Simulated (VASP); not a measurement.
# Co (P6_3/mmc) in VASP: settings compared

The runs below take Co through single point, relaxation of cell and atoms, elastic constants, with PBE+U, PBE, LDA.

Everything below comes from runs of VASP 6.6.1. Logs are shortened: lines on timing, memory, paths and dates and some standing lists are left out, and cuts for length are marked.

## 1. The cell of the first run

It takes space group P6_3/mmc (No. 194, hexagonal). The conventional cell has a = 2.694 Å, b = 2.694 Å, c = 4.628 Å, α = 90.00°, β = 90.00°, γ = 120.00°. Co (site symmetry -6m2) has 12 Co at 2.69 to 2.79 Å within 3.6 Å.

## 2. Single point, PBE+U, collinear spin, ferromagnetic start (14.54 Å³/atom)

File INCAR:

```
SYSTEM = Co
  ALGO = Normal
  EDIFF = 1E-6
  ENCUT = 520
  GGA = PE
  ISIF = 2
  ISMEAR = 0
  ISPIN = 2
  LASPH = .TRUE.
  LCHARG = .FALSE.
  LDAU = .TRUE.
  LDAUJ = 0
  LDAUL = 2
  LDAUPRINT = 1
  LDAUTYPE = 2
  LDAUU = 7
  LMAXMIX = 4
  LORBIT = 11
  LREAL = .FALSE.
  LWAVE = .FALSE.
  MAGMOM = 2 2
  NBANDS = 20
  NELM = 150
  PREC = Accurate
  SIGMA = 0.01
```

File KPOINTS:

```
k-points
0
G
  12 12 7
  0 0 0
```

File POSCAR:

```
Co
1.0
    2.6935824426      0.0000000000      0.0000000000
   -1.3467912213      2.3327108225      0.0000000000
    0.0000000000      0.0000000000      4.6276165008
Co
2
Direct
    0.6666666667      0.3333333333      0.7500000000
    0.3333333333      0.6666666667      0.2500000000
```

Potentials or basis: VASP PAW PBE potentials, release 64 (Co).

Command:

```sh
$ cat potpaw_PBE.64/Co/POTCAR > POTCAR
$ mpirun -np 1 vasp_std > vasp.out
```

OUTCAR:

```text
SYSTEM = Co
   EDIFF = 1E-6
   ENCUT = 520
   GGA = PE
   ISIF = 2
   ISMEAR = 0
   ISPIN = 2
   LASPH = .TRUE.
   LORBIT = 11
   LREAL = .FALSE.
   NELM = 150
   PREC = Accurate

 ion  position               nearest neighbor table
   1  0.667  0.333  0.750-   2 2.79   2 2.79   2 2.79   2 2.79   2 2.79   2 2.79
   2  0.333  0.667  0.250-   1 2.79   1 2.79   1 2.79   1 2.79   1 2.79   1 2.79

  LATTYP: Found a hexagonal cell.
 ALAT       =     2.6935824426
 C/A-ratio  =     1.7180155423

  Lattice vectors:

 A1 = (   2.6935824426,   0.0000000000,   0.0000000000)
 A2 = (  -1.3467912213,   2.3327108225,   0.0000000000)
 A3 = (   0.0000000000,   0.0000000000,   4.6276165008)

Analysis of symmetry for initial positions (statically):
=====================================================================
 Subroutine PRICEL returns:
 Original cell was already a primitive cell.

 Routine SETGRP: Setting up the symmetry group for a
 hexagonal supercell.

 Subroutine GETGRP returns: Found 24 space group operations
 (whereof 12 operations were pure point group operations)
 out of a pool of 24 trial point group operations.

The static configuration has the point symmetry D_3d.
 The point group associated with its full space group is D_6h.

Analysis of symmetry for dynamics (positions and initial velocities):
=====================================================================
 Subroutine PRICEL returns:
 Original cell was already a primitive cell.

 Routine SETGRP: Setting up the symmetry group for a
 hexagonal supercell.

 Subroutine GETGRP returns: Found 24 space group operations
 (whereof 12 operations were pure point group operations)
 out of a pool of 24 trial point group operations.

The dynamic configuration has the point symmetry D_3d.
 The point group associated with its full space group is D_6h.

Analysis of structural, dynamic, and magnetic symmetry:
=====================================================================
 Subroutine PRICEL returns:
 Original cell was already a primitive cell.

 Routine SETGRP: Setting up the symmetry group for a
 hexagonal supercell.

 Subroutine GETGRP returns: Found 24 space group operations
 (whereof 12 operations were pure point group operations)
 out of a pool of 24 trial point group operations.

The overall configuration has the point symmetry D_3d.
 The point group associated with its full space group is D_6h.

 Subroutine INISYM returns: Found 24 space group operations
 (whereof 12 operations are pure point group operations),
 and found     1 'primitive' translations

----------------------------------------------------------------------------------------

                                     Primitive cell

  volume of cell :      29.0769

  direct lattice vectors                    reciprocal lattice vectors
     2.693582443  0.000000000  0.000000000     0.371252791  0.214342899  0.000000000
    -1.346791221  2.332710823  0.000000000     0.000000000  0.428685798  0.000000000
     0.000000000  0.000000000  4.627616501     0.000000000  0.000000000  0.216093965

  length of vectors
     2.693582443  2.693582443  4.627616501     0.428685798  0.428685798  0.216093965

  position of ions in fractional coordinates (direct lattice)
     0.666666667  0.333333333  0.750000000
     0.333333333  0.666666667  0.250000000

  ion indices of the primitive-cell ions
[... 115 lines left out ...]
 NGX is ok and might be reduce to    20
   NGX =  9   NGY =  9   NGZ = 17

atom =   1  type =  1  l = 2

 onsite density matrix

spin component  1

  0.9346  0.0000  0.0000 -0.0000 -0.0000
  0.0000  0.9547 -0.0000 -0.0000  0.0000
  0.0000 -0.0000  0.9422 -0.0000  0.0000
 -0.0000 -0.0000 -0.0000  0.9547 -0.0000
 -0.0000  0.0000  0.0000 -0.0000  0.9346

spin component  2

  0.8820  0.0000  0.0000  0.0000 -0.0000
  0.0000  0.0163  0.0000  0.0000 -0.0000
  0.0000  0.0000  0.9180 -0.0000  0.0000
  0.0000  0.0000 -0.0000  0.0163 -0.0000
 -0.0000 -0.0000  0.0000 -0.0000  0.8820

 occupancies and eigenvectors

[... 32 lines left out ...]
  o =  0.8820  v =  0.0000  0.0000  0.0000  0.0000  0.0000  0.0000  0.0000  0.0000  0.0000 -1.0000      0.0000  0.0000  0.0000  0.0000  0.0000  0.0000  0.0000  0.0000  0.0000  0.0000
  o =  0.8820  v =  0.0000  0.0000  0.0000  0.0000  0.0000  1.0000  0.0000  0.0000  0.0000  0.0000      0.0000  0.0000  0.0000  0.0000  0.0000  0.0000  0.0000  0.0000  0.0000  0.0000
  o =  0.9180  v =  0.0000  0.0000  0.0000  0.0000  0.0000  0.0000 -0.0000 -1.0000  0.0000 -0.0000      0.0000  0.0000  0.0000  0.0000  0.0000  0.0000  0.0000  0.0000  0.0000  0.0000
  o =  0.9346  v =  1.0000  0.0000  0.0000  0.0000  0.0000  0.0000  0.0000  0.0000  0.0000  0.0000      0.0000  0.0000  0.0000  0.0000  0.0000  0.0000  0.0000  0.0000  0.0000  0.0000
  o =  0.9346  v =  0.0000  0.0000 -0.0000  0.0000  1.0000  0.0000  0.0000  0.0000  0.0000  0.0000      0.0000  0.0000  0.0000  0.0000  0.0000  0.0000  0.0000  0.0000  0.0000  0.0000
  o =  0.9422  v =  0.0000  0.0000  1.0000 -0.0000  0.0000  0.0000  0.0000  0.0000  0.0000  0.0000      0.0000  0.0000  0.0000  0.0000  0.0000  0.0000  0.0000  0.0000  0.0000  0.0000
  o =  0.9547  v =  0.0000 -0.0000 -0.0000 -1.0000  0.0000  0.0000  0.0000  0.0000  0.0000  0.0000      0.0000  0.0000  0.0000  0.0000  0.0000  0.0000  0.0000  0.0000  0.0000  0.0000
  o =  0.9547  v =  0.0000 -1.0000  0.0000  0.0000  0.0000  0.0000  0.0000  0.0000  0.0000  0.0000      0.0000  0.0000  0.0000  0.0000  0.0000  0.0000  0.0000  0.0000  0.0000  0.0000

 number of electron      18.0000013 magnetization       3.9960552

 Free energy of the ion-electron system (eV)
  ---------------------------------------------------
  ext. energy  EPLUGINS =         0.00000000
  ---------------------------------------------------
  free energy    TOTEN  =        -5.46807917 eV

  energy without entropy =       -5.46801029  energy(sigma->0) =       -5.46804473

 E-fermi :   6.8452     XC(G=0): -11.5762

 val. band max:        6.8389575156   @ k =   0.4167   0.0833   0.0000
 cond. band min:       6.8518903716   @ k =   0.3333   0.0833   0.4286
 fundamental gap:      0.0129328559
 Fermi energy:         6.8451592006

 spin component 1

 k-point     1 :       0.0000    0.0000    0.0000
  band No.  band energies     occupation
      1      -0.7061      1.00000
      2       1.1543      1.00000
      3       2.0877      1.00000
      4       2.0877      1.00000
      5       2.2582      1.00000
      6       2.6496      1.00000
[... 1097 lines left out ...]
     19      26.6063      0.00000
     20      27.9106      0.00000

 [... further k-points ...]
[... 5 lines left out ...]
  --------------------------------------------------------------------------------------
  -------------------------------------------------------------------------------------
  Total       -1.4394694     -1.4394694      0.4647204      0.0000000     -0.0000000      0.0000000
  in kB      -79.3166714    -79.3166714     25.6067096      0.0000000     -0.0000000      0.0000000
  external PRESSURE =     -44.3422110 kB  Pullay stress =       0.0000000 kB

 VOLUME and BASIS-vectors are now :
 -----------------------------------------------------------------------------
  energy-cutoff  :      520.00
  volume of cell :       29.08
      direct lattice vectors                 reciprocal lattice vectors
     2.693582443  0.000000000  0.000000000     0.371252791  0.214342899  0.000000000
    -1.346791221  2.332710823  0.000000000     0.000000000  0.428685798  0.000000000
     0.000000000  0.000000000  4.627616501     0.000000000  0.000000000  0.216093965

 POSITION                                       TOTAL-FORCE (eV/Angst)
 -----------------------------------------------------------------------------------
      1.34679      0.77757      3.47071        -0.000000     -0.000000      0.000000
     -0.00000      1.55514      1.15690         0.000000      0.000000      0.000000
 -----------------------------------------------------------------------------------
    total drift:                               -0.000000      0.000000     -0.000000

  FREE ENERGIE OF THE ION-ELECTRON SYSTEM (eV)
  ---------------------------------------------------
  free  energy   TOTEN  =        -5.4680791728 eV

  energy  without entropy=       -5.4680102906  energy(sigma->0) =       -5.46804473

 total charge

# of ion       s       p       d       tot
------------------------------------------
    1        0.385   0.284   7.409   8.078
    2        0.385   0.284   7.409   8.078
--------------------------------------------------
tot          0.770   0.567  14.819  16.157

 magnetization (x)

# of ion       s       p       d       tot
------------------------------------------
    1        0.001  -0.015   2.004   1.990
    2        0.001  -0.015   2.004   1.990
--------------------------------------------------
tot          0.002  -0.030   4.007   3.979
```

It took 91 s on 1 thread of Intel Xeon Platinum 8259CL at 2.50GHz (Skylake/Cascade Lake), shared host; peak memory 0.19 GiB.

What came out:

```yaml
Free_energy: -5.4681 eV
Pressure: -4.4 GPa
Band_gap_on_the_k_mesh: zero (filled and empty bands overlap)
Net_moment: 4.00 μB per cell
Site_moments: Co +1.99 μB
Valence_electrons_inside_the_program's_atomic_spheres: Co 8.08
```

Stress tensor (GPa, compression positive):
```
-7.93  0.00  0.00
 0.00 -7.93  0.00
 0.00  0.00  2.56
```

Levels at points of the mesh, in eV from the Fermi level:
Spin up:
| k point | band 8 | band 9 | band 10 | band 11 | band 12 | band 13 | band 14 | band 15 |
| --- | --- | --- | --- | --- | --- | --- | --- | --- |
| (0.00, 0.00, 0.00) | -3.56 | -3.56 | -3.40 | -3.40 | -0.93 | 2.83 | 19.58 | 19.87 |
| (0.50, 0.00, 0.00) | -3.52 | -2.18 | -2.11 | 0.31 | 1.70 | 6.45 | 7.63 | 8.28 |
Spin down:
```
           k point  band 4  band 5  band 6  band 7  band 8  band 9  band 10  band 11
(0.00, 0.00, 0.00)   -1.92   -1.92   -1.74   -1.74   -0.42    3.52     4.82     4.82
(0.50, 0.00, 0.00)   -2.42   -0.37   -0.30    0.88    1.35    2.52     2.89     4.03
```

Eigenvalues of the final occupation matrices:
```
    site  spin  trace               eigenvalues
site 1 d     1   4.72  0.93 0.93 0.94 0.95 0.95
site 1 d     2   2.71  0.02 0.02 0.88 0.88 0.92
site 2 d     1   4.72  0.93 0.93 0.94 0.95 0.95
site 2 d     2   2.71  0.02 0.02 0.88 0.88 0.92
```

Caveat: the cell stands under tension; the U is typed as a test and isn't derived for this compound.

## 3. Relaxation of cell and atoms, PBE+U, collinear spin, ferromagnetic start (8.51 Å³/atom)

This run uses another cell than the first one, of 8.51 Å³/atom.

File INCAR:

```
PREC = Accurate
ENCUT = 600
EDIFF = 1E-7
ISMEAR = 0
SIGMA = 0.01
LREAL = False
LASPH = True
NELM = 150
ALGO = Normal
ISIF = 3
LWAVE = False
LCHARG = False
ISPIN = 2
MAGMOM = 2 2
LORBIT = 11
LMAXMIX = 4
LDAU = True
LDAUTYPE = 2
LDAUL = 2
LDAUU = 7
LDAUJ = 0
LDAUPRINT = 1
GGA = PE
IBRION = 2
NSW = 80
EDIFFG = -0.02
```

File KPOINTS:

```
Automatic mesh
0
Gamma
  12 12 7
```

File POSCAR:

```
Co
1.0
    2.2948014300      0.0000000000      0.0000000000
   -1.1474007150      1.9873563350      0.0000000000
    0.0000000000      0.0000000000      3.7328994900
Co
2
Direct
    0.6666666667      0.3333333333      0.7500000000
    0.3333333333      0.6666666667      0.2500000000
```

Potentials or basis: VASP PAW PBE potentials, release 64 (Co).

Command:

```sh
$ cat potpaw_PBE.64/Co/POTCAR > POTCAR
$ mpirun -np 1 vasp_std > vasp.out
```

Run time: 11 min. Hardware: 1 thread of Intel Xeon Platinum 8259CL at 2.50GHz (Skylake/Cascade Lake), shared host; peak memory 0.18 GiB.

The run converged. Its results:

```yaml
Free_energy: -5.1498 eV
Relaxed_volume: 13.70 Å³/atom
Relaxed_cell: a = 2.815 Å, b = 2.815 Å, c = 3.992 Å, α = 90.00°, β = 90.00°, γ = 120.00°
Space_group_after_relaxing_to_0.1_Å: P6_3/mmc (No. 194)
Energy_gained_by_relaxing: 1353.7 meV/atom
Ionic_steps: 6
Pressure_after_relaxing: 0.0 GPa
Net_moment: 4.58 μB per cell
Site_moments: Co +2.38 μB
Valence_electrons_inside_the_program's_atomic_spheres: Co 8.00
```

Step by step:
```tsv
step	energy change (eV)	largest force (eV/Å)	pressure (GPa)	volume (Å³)
1	0.0000	0.0000	62.78	17.02
2	-2.6130	0.0000	3.13	26.63
3	-2.6196	0.0000	1.55	27.02
4	-2.6882	0.0000	-0.06	27.24
5	-2.7057	0.0000	-0.01	27.36
6	-2.7075	0.0000	0.00	27.40
```

Final structure:
```yaml
crystal:
  lattice:
    - [2.81517, 0.00000, 0.00000]
    - [-1.40758, 2.43801, 0.00000]
    - [0.00000, 0.00000, 3.99209]
  atoms:
    - { symbol: Co, position: [0.66667, 0.33333, 0.75000] }
    - { symbol: Co, position: [0.33333, 0.66667, 0.25000] }
```

Levels at points of the mesh, in eV from the Fermi level:
Spin up:
```csv
k point,band 9,band 10,band 11,band 12,band 13,band 14
"(0.00, 0.00, 0.00)",-5.84,-4.69,-4.69,0.55,3.86,16.35
"(0.50, 0.00, 0.00)",-5.48,-4.43,-1.64,-0.53,7.39,7.90
```
Spin down:
| k point | band 4 | band 5 | band 6 | band 7 | band 8 | band 9 | band 10 | band 11 |
| --- | --- | --- | --- | --- | --- | --- | --- | --- |
| (0.00, 0.00, 0.00) | -3.09 | -3.09 | -1.54 | 0.51 | 0.63 | 0.63 | 1.07 | 1.07 |
| (0.50, 0.00, 0.00) | -3.19 | -2.79 | -2.49 | -0.93 | 1.93 | 2.09 | 2.35 | 3.93 |

Eigenvalues of the final occupation matrices:
| site | spin | trace | eigenvalues |
| --- | --- | --- | --- |
| site 1 d | 1 | 4.80 | 0.96 0.96 0.96 0.96 0.96 |
| site 1 d | 2 | 2.37 | 0.11 0.20 0.20 0.93 0.93 |
| site 2 d | 1 | 4.80 | 0.96 0.96 0.96 0.96 0.96 |
| site 2 d | 2 | 2.37 | 0.11 0.20 0.20 0.93 0.93 |

Caveat: the electronic state changed during the relaxation; the volume moved by over 15 % at a fixed basis, so the end points are rough; the U is typed as a test and isn't derived for this compound.

## 4. Elastic constants, PBE, collinear spin, ferromagnetic start

This run uses another cell than the first one, of 10.64 Å³/atom.

File INCAR:

```
SYSTEM = Co
ALGO = Normal
EDIFF = 1E-8
ENCUT = 600
GGA = PE
IBRION = 6
ISIF = 3
ISMEAR = -1
ISPIN = 2
LASPH = .TRUE.
LCHARG = .FALSE.
LMAXMIX = 4
LORBIT = 11
LREAL = .FALSE.
LWAVE = .FALSE.
MAGMOM = 2 2
NBANDS = 20
NELM = 150
NFREE = 2
NSW = 1
POTIM = 0.015
PREC = Accurate
SIGMA = 0.05
```

File KPOINTS:

```
k-points
0
G
  9 9 5
  0 0 0
```

File POSCAR:

```
Co
1.0
    2.4719999032      0.0000000000      0.0000000000
   -1.2359999516      2.1408147143      0.0000000000
    0.0000000000      0.0000000000      4.0211440800
Co
2
Direct
    0.6666666667      0.3333333333      0.7500000000
    0.3333333333      0.6666666667      0.2500000000
```

Command:

```sh
$ cat potpaw_PBE.64/Co/POTCAR > POTCAR
$ mpirun -np 1 vasp_std > vasp.out
```

Run time: 23 min. Hardware: 1 thread of AMD EPYC 7R43 (Zen 3), shared host; peak memory 0.25 GiB.

It converged, with:

```
Net moment                                            : 3.06 μB per cell
Site moments                                          : Co +1.55 μB
Valence electrons inside the program's atomic spheres : Co 8.31
Voigt bulk modulus                                    : 233 GPa
Highest phonon frequency at Γ                         : 245 cm⁻¹
```

Phonon frequencies in cm⁻¹ (negative: imaginary):
```
              q point        frequencies
(0.000, 0.000, 0.000)  0 0 0 142 142 245
```

Elastic tensor in Voigt notation (GPa, in the Cartesian axes of the cell as first typed):
```
384 195 132   0   0   0
195 384 132   0   0   0
132 132 410   0   0   0
  0   0   0  99   0   0
  0   0   0   0  99   0
  0   0   0   0   0  95
```

Clamped-ion elastic tensor (GPa):
```
415 165 132   0   0   0
165 415 132   0   0   0
132 132 410   0   0   0
  0   0   0  99   0   0
  0   0   0   0  99   0
  0   0   0   0   0 125
```

Pressure term: the pressures along x, y and z are 3.0, 3.0 and 2.2 GPa, from OUTCAR's first "in kB" line. That line isn't among those quoted here. VASP's IBRION = 6 tables leave the pressure out of the nine constants of the upper-left block (C11, C12, …, C33). This is a convention, and it matters only for a stressed cell: the moduli and the test of stability need the slopes of stress against strain, which include it. So each of those nine had the mean of the pressures along its two axes added, and the others, such as C44, are unchanged. For a stress that isn't hydrostatic this is approximate, and the constants may still be off by about 0.78 GPa. That makes C11 384 GPa in place of 381, and the Voigt bulk modulus 233 GPa in place of 230.

Caveat: the cell is under stress, which shifts elastic constants.

## 5. Elastic constants, LDA, collinear spin, ferromagnetic start

This run uses another cell than the first one, of 10.64 Å³/atom.

File INCAR:

```
SYSTEM = Co
PREC     = Accurate       ! precision mode
ENCUT    = 600            ! plane-wave cutoff, eV
EDIFF    = 1E-8           ! SCF threshold, eV
ISMEAR   = -1             ! smearing method
SIGMA    = 0.05           ! smearing width, eV
LREAL    = .FALSE.        ! projectors in reciprocal space
LASPH    = .TRUE.         ! aspherical terms in the spheres
NELM     = 150            ! most SCF steps
ALGO     = Fast           ! electronic algorithm
ISIF     = 3              ! what is computed and relaxed
LWAVE    = .FALSE.        ! write WAVECAR
LCHARG   = .FALSE.        ! write CHGCAR
ISPIN    = 2              ! spin polarisation
MAGMOM   = 2 2            ! initial moments
LORBIT   = 11             ! projections on sites
LMAXMIX  = 4              ! l up to which the mixer works
GGA      = CA             ! functional
IBRION   = 6              ! ionic algorithm
NFREE    = 2            
POTIM    = 0.015          ! step
NSW      = 1              ! ionic steps
```

File KPOINTS:

```
regular mesh
0
G
  9 9 5
  0 0 0
```

POSCAR is that of step 4.

Potentials or basis: VASP PAW LDA potentials, release 64 (Co).

Command:

```sh
$ cat potpaw_LDA.64/Co/POTCAR > POTCAR
$ mpirun -np 1 vasp_std > vasp.out
```

Run time: 16 min. Hardware: 1 thread of Oxide Virtual Turin-like, shared host; peak memory 0.22 GiB.

It converged, with:

- Net moment: 3.01 μB per cell
- Site moments: Co +1.51 μB
- Valence electrons inside the program's atomic spheres: Co 8.32
- Voigt bulk modulus: 202 GPa
- Highest phonon frequency at Γ: 224 cm⁻¹

Phonon frequencies in cm⁻¹ (negative: imaginary):
```
              q point        frequencies
(0.000, 0.000, 0.000)  0 0 0 138 138 224
```

Elastic tensor in Voigt notation (GPa, in the Cartesian axes of the cell as first typed):
```
344 158 112   0   0   0
158 344 112   0   0   0
112 112 364   0   0   0
  0   0   0  93   0   0
  0   0   0   0  93   0
  0   0   0   0   0  93
```

Clamped-ion elastic tensor (GPa):
```
366 136 112   0   0   0
136 366 112   0   0   0
112 112 364   0   0   0
  0   0   0  93   0   0
  0   0   0   0  93   0
  0   0   0   0   0 115
```

Pressure term: here the pressures along x, y and z are −15.1, −15.1 and −16.9 GPa, so each of the nine constants of the upper-left block (C11, C12, …, C33) had the mean of the pressures along its two axes added. For a stress that isn't hydrostatic this is approximate, and the constants may still be off by about 1.8 GPa. That makes C11 344 GPa in place of 359, and the Voigt bulk modulus 202 GPa in place of 217.

Caveat: the cell is under stress, which shifts elastic constants.

## 6. Overview

```tsv
task	level	potentials or basis	U	cell	k mesh	cutoff (eV)	smearing	ions in elastic constants	gap on the mesh (eV)	pressure (GPa)	moment (μB)
single point	PBE+U	VASP PAW PBE potentials, release 64 (Co)	Co d U = 7.0 eV	a = 2.694, b = 2.694, c = 4.628 Å, angles 90.0, 90.0, 120.0°, 2 atoms	12 × 12 × 7	520	gaussian 0.01 eV	-	none	-4.4	4.00
relaxation of cell and atoms	PBE+U	VASP PAW PBE potentials, release 64 (Co)	Co d U = 7.0 eV	relaxed from a = 2.295, b = 2.295, c = 3.733 Å, angles 90.0, 90.0, 120.0°, 2 atoms	12 × 12 × 7	600	gaussian 0.01 eV	-	none	0.0	4.58
elastic constants	PBE	VASP PAW PBE potentials, release 64 (Co)	-	a = 2.472, b = 2.472, c = 4.021 Å, angles 90.0, 90.0, 120.0°, 2 atoms	9 × 9 × 5	600	fermi-dirac 0.05 eV	relaxed	-	-	3.06
elastic constants	LDA	VASP PAW LDA potentials, release 64 (Co)	-	a = 2.472, b = 2.472, c = 4.021 Å, angles 90.0, 90.0, 120.0°, 2 atoms	9 × 9 × 5	600	fermi-dirac 0.05 eV	relaxed	-	-	3.01
```

Alike in all rows: spin collinear, ferromagnetic start.

Caveats: the U is typed as a test and isn't derived for this compound (at least some runs); the cell is under stress, which shifts elastic constants (at least some runs); the cell stands under tension (at least some runs); the electronic state changed during the relaxation (at least some runs); the volume moved by over 15 % at a fixed basis, so the end points are rough (at least some runs).

Total energies depend on the potentials used, so only differences within one code and one set of settings carry meaning.
